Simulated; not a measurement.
# How long does PBE0 take for VNHCl3?

VNHCl3 has 6 atoms, and is taken here as neutral and with spin multiplicity 3, which need not be its ground state. A run at the PBE0-D4/def2-TZVP level (193 basis functions) needed 38 s, on 2 threads of an Arm Neoverse V2.

Neighbour distances: V–Cl 2.16 Å, V–N 1.60 Å, N–H 1.03 Å. Single points, run with an electronic-structure code. Settings: def2-TZVP (193 functions); unrestricted; no search from other starts. Each one ran with 2 threads of an Arm Neoverse V2.
- PBE-D4 (started from an earlier run): 27 s; energy −2379.28998 hartree
- r²SCAN-D4 (started from an earlier run): 79 s; energy −2379.98000 hartree
- PBE0-D4: 38 s; energy −2379.37547 hartree

No ratio to PBE-D4 is drawn for r²SCAN-D4 or PBE0-D4, because of different settings or a start from an earlier run.

The PBE0-D4 run was launched with `dft run in.yaml --threads 2 --pin off --events-out ev --progress --plain --max-ram 4352MiB`.

Times are wall-clock times, each measured once on a shared host, where other jobs can slow it. The times of the program are those of a development build of December 2026. Results belong to these settings; their convergence is not shown here.
